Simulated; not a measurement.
# What LDA and RPA@PBE cost for NaAg4

NaAg4 has 5 atoms, and is taken here as neutral and with spin multiplicity 2. A run at the RPA@PBE/def2-TZVP level (192 basis functions) finished in 19 s, on 4 threads of an Arm Neoverse V1, building on an earlier run.

Neighbour distances: Ag–Ag 2.66 to 2.74 Å, Na–Ag 2.88 to 2.89 Å. Single points, run with an electronic-structure code. Settings: unrestricted; no search from other starts. Hardware for each run: 4 threads of an Arm Neoverse V1.

| Method | Basis | Energy (hartree) | Correlation energy (hartree) | Wall time | Notes |
| --- | --- | --- | --- | --- | --- |
| LDA | def2-TZVP (192 functions) | −748.53331 | – | 3.1 s | core potential; started from an earlier run |
| revPBE-D4 | def2-TZVP (192 functions) | −750.57747 | – | 7.0 s | core potential; started from an earlier run |
| r²SCAN-D4 | def2-TZVP (192 functions) | −750.54256 | – | 19 s | core potential; started from an earlier run |
| HF | STO-3G (117 functions) | −20746.32822 | – | 1.7 min |  |
| HSE06-D4 | def2-TZVP (192 functions) | −750.23523 | – | 11 s | core potential; started from an earlier run |
| PBE0-D4 | def2-TZVP (192 functions) | −750.24249 | – | 12 s | core potential; started from an earlier run |
| MP2 | def2-TZVP (192 functions) | −748.51249 | −2.14464 | 13 s | 1 frozen orbital; core potential; started from an earlier run |
| RPA@PBE | def2-TZVP (192 functions) | −749.07872 | −2.81332 | 19 s | 1 frozen orbital; core potential; started from an earlier run |

No ratio to LDA/def2-TZVP is drawn for the higher levels, because of a start from an earlier run. ⟨S²⟩ of the unrestricted determinant reaches 4.19, against 0.75 for a pure spin state.

The RPA@PBE/def2-TZVP run was launched with `dft run in.yaml --threads 4 --pin off --events-out ev --progress --plain --max-ram 4787MiB`.

Times are wall-clock times, each measured once on a host shared with other jobs, which makes it rough. The times of the program are those of a development build of December 2026. The results hold for the settings shown, and need not be converged.
